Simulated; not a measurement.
# What r²SCAN and CCSD(T) cost for SiNH2Br

SiNH2Br (SMILES N=[SiH]Br) has 5 atoms, and is taken here as neutral and with spin multiplicity 1. A run at the CCSD(T)/def2-TZVPP level (149 basis functions) needed 27 s, on 2 threads of an Intel Xeon Platinum 8259CL (Cascade Lake). Every run below took under a minute.

Neighbour distances at the start: Si–Br 2.21 Å, Si–N 1.61 Å, Si–H 1.45 Å, N–H 1.01 Å. Geometry optimisations, computed with an electronic-structure code.

| Method | Basis | Energy (hartree) | Dipole (D) | Wall time | Hardware | Notes |
| --- | --- | --- | --- | --- | --- | --- |
| r²SCAN-D4 | def2-SVP (74 functions) | −2919.09910 | 2.35 | 19 s | 2 threads, AMD EPYC 9R14 (Zen 4) | unrestricted |
| PBE0 | def2-mTZVP (83 functions) | −2919.14022 | 2.64 | 23 s | 1 thread, Arm Neoverse V1 |  |

No cost ratio is given, since the runs differ in hardware and settings.

Another geometry was used too. Neighbour distances: Si–Br 2.20 Å, Si–N 1.59 Å, Si–H 1.48 Å, N–H 1.01 Å. Single point, computed with an electronic-structure code. Settings: def2-TZVPP (149 functions). CCSD(T) (15 frozen orbitals) took 27 s on 2 threads of an Intel Xeon Platinum 8259CL (Cascade Lake). Result: energy −2917.64657 hartree, correlation energy −0.64247 hartree.

The CCSD(T)/def2-TZVPP run was launched with `dft run input.yaml --threads 2 --pin off --max-ram 4350MiB --events-out events.jsonl --progress --plain --runs-dir runs`.

Each time is the wall time of a single run on a host shared with other jobs, which makes it rough. The times of the program are those of a development build of December 2026. Unless noted, its times include a search for a lower state from other starts. Results belong to these settings; their convergence is not shown here.
